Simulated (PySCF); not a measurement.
The cost of calculations on C2O2

C2O2 (SMILES O=[C]C#[O+]) has 4 atoms, and is taken here with a charge of +1 and with spin multiplicity 2. A run at the HSE06/def2-TZVP level (124 basis functions) finished in 7.4 s in PySCF, on 1 thread of an Arm Neoverse V1. Every run below took under a minute.

Neighbour distances: C–O 1.14 Å, C–C 1.35 Å. Single points, run with PySCF 2.14.0 (with in-house routines). Settings: def2-TZVP (124 functions); unrestricted; density fitting. Each one ran with 1 thread of an Arm Neoverse V1.

Method       Energy (hartree)  Wall time
BLYP-D3(BJ)  −226.29377        4.9 s
M06-L        −226.28853        11 s
HSE06        −226.07211        7.4 s
PBE0-D3(BJ)  −226.05201        3.9 s

At the same numerical settings on the same kind of machine, PBE0-D3(BJ) took about 0.79 times as long as BLYP-D3(BJ). A ratio under one can come from fewer iterations or a quieter host. No ratio to BLYP-D3(BJ) is drawn for M06-L, since the runs differ in settings.

Times are wall-clock times, each measured once on a shared host, where other jobs can slow it. Results belong to these settings; their convergence is not shown here.
